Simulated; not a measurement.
# What r²SCAN and PBE0 cost for CH4AlLiO

CH4AlLiO (SMILES [Li][O][AlH][CH3]) has 8 atoms, and is taken here as neutral and with spin multiplicity 3, which need not be its ground state. A run at the PBE0/def2-TZVPD level (173 basis functions) took 29 s, on 1 thread of an Arm Neoverse V1.

Neighbour distances include: Al–O 1.69 Å, Al–C 1.98 Å, Li–O 1.64 Å, Al–H 1.61 Å. Single point, run with an electronic-structure code. Settings: def2-TZVPD (173 functions); unrestricted. PBE0 took 29 s on 1 thread of an Arm Neoverse V1. Result: energy −365.41265 hartree.

Another geometry was used too. Neighbour distances include: Al–O 1.64 Å, Al–C 2.01 Å, Li–O 1.59 Å, Al–H 1.55 Å. Single point, computed with an electronic-structure code. Settings: def2-SVP (75 functions); unrestricted; no search from other starts. r²SCAN-D4 took 5.1 s on 1 thread of an Arm Neoverse V1. Result: energy −365.35151 hartree.

The PBE0/def2-TZVPD run was launched with `dft run input.yaml --threads 1 --pin off --max-ram 2610MiB --events-out events.jsonl --progress --plain --runs-dir runs`.

Each time is the wall time of a single run on a host shared with other jobs, which makes it rough. The times of the program are those of a development build of December 2026. Unless noted, its times include a search for a lower state from other starts. The results hold for the settings shown, and need not be converged.
